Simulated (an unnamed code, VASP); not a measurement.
# How long does r²SCAN take for Ta16Mo12?

The system is an interface cell of composition Ta16Mo12. A run at the r²SCAN+rVV10 level (28 atoms, 8×3×1 k mesh) finished in 5.6 h in VASP, with 1 MPI rank on an Intel Xeon.

Cell: 28 atoms, edges of 3.319, 9.387 and 26.834 Å, angles of 90°. Single point with forces and fields on a grid, run with the unnamed code. Settings: plane waves to 420 eV with PAW (an earlier set); a 16×6×1 k mesh; no spin polarisation; PBE. Result: no gap, largest force 0.116 eV/Å.

Another structure of this composition: 28 atoms, edges of 3.295, 9.319 and 26.757 Å, angles of 90°. Single point with forces and stress, run with VASP 6.6.1. Settings: plane waves to 440 eV with PAW (Mo_sv, Ta_pv); an 8×3×1 k mesh; no spin polarisation. r²SCAN+rVV10 took 5.6 h with 1 MPI rank on an Intel Xeon. Result: no gap, largest force 0.157 eV/Å.

The time of r²SCAN+rVV10 includes a first step with PBE, which took 2.3 h.

Each step of the r²SCAN+rVV10 run was launched with `mpirun -np 1 vasp_std > vasp.out`.

Each time is the wall time of a single run on a host shared with other jobs, which makes it rough. The results hold for the settings shown, and need not be converged.
